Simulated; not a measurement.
# C8H12Nb at 6 levels of theory: results, times and hardware

C8H12Nb has 21 atoms, and is taken here as neutral and with spin multiplicity 2. A run at the MP2/def2-SVP level (203 basis functions) needed 9.5 s, on 4 threads of an Arm Neoverse V2, building on an earlier run. Every run below took under five minutes.

Neighbour distances: Nb–C 2.10 Å, C–C 1.35 Å, C–H 1.10 Å. Single points, run with an electronic-structure code. Settings: unrestricted; no search from other starts; core potential; started from an earlier run. Each one ran with 4 threads of an Arm Neoverse V2.
- PBE-D4 (def2-TZVP, 360 functions; also forces): 15 s; energy −368.63059 hartree, dipole 0.16 D
- r²SCAN-D4 (def2-TZVP, 360 functions): 28 s; energy −368.85883 hartree
- BHLYP-D4 (def2-TZVP, 360 functions): 2.1 min; energy −368.71555 hartree
- PBE0-D4 (def2-TZVP, 360 functions): 43 s; energy −368.61855 hartree
- r²SCANh-D4 (def2-TZVP, 360 functions): 48 s; energy −368.82115 hartree
- MP2 (def2-SVP, 203 functions; 8 frozen orbitals): 9.5 s; energy −367.24030 hartree, correlation energy −1.33539 hartree

No ratio to PBE-D4/def2-TZVP is drawn for the higher levels, since the runs differ in settings. ⟨S²⟩ of the unrestricted determinant reaches 1.31, against 0.75 for a pure spin state.

The MP2/def2-SVP run was launched with `dft run in.yaml --threads 4 --pin off --events-out ev --progress --plain --max-ram 6963MiB`.

Each time is the wall time of a single run on a shared host, where other jobs can slow it. The program was a development build of December 2026, and later builds may differ in speed. Results belong to these settings; their convergence is not shown here.
